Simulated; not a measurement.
# Timings for CH5B2: PBE, CCSD(T) and more

CH5B2 (SMILES B[CH]B) has 8 atoms, and is taken here as neutral and with spin multiplicity 2. A run at the CCSD(T)/def2-TZVPP level (163 basis functions) took 57 s, on 2 threads of an Arm Neoverse V1.

Neighbour distances: B–C 1.51 Å, C–H 1.09 Å, B–H 1.20 Å. Single points, computed with an electronic-structure code. Settings: def2-TZVPP (163 functions); unrestricted. Each run used 2 threads of an Arm Neoverse V1.
- PBE-D4: 2.2 s; energy −90.59588 hartree
- r²SCAN-D4: 4.5 s; energy −90.68446 hartree
- B3LYP-D4: 2.4 s; energy −90.77352 hartree
- PBE0-D4: 2.7 s; energy −90.62038 hartree
- ωB97M-V: 8.5 s; energy −90.68569 hartree
- CCSD(T) (3 frozen orbitals): 57 s; energy −90.50882 hartree, correlation energy −0.39991 hartree

No ratio to PBE-D4 is drawn for the higher levels, because of different settings or searches for a lower state.

The CCSD(T) run was launched with `dft run in.yaml --threads 2 --pin off --events-out ev --progress --plain --max-ram 4352MiB`.

Each time is the wall time of a single run on a host shared with other jobs, which makes it rough. The times of the program are those of a development build of December 2026. Unless noted, its times include a search for a lower state from other starts. Results belong to these settings; their convergence is not shown here.
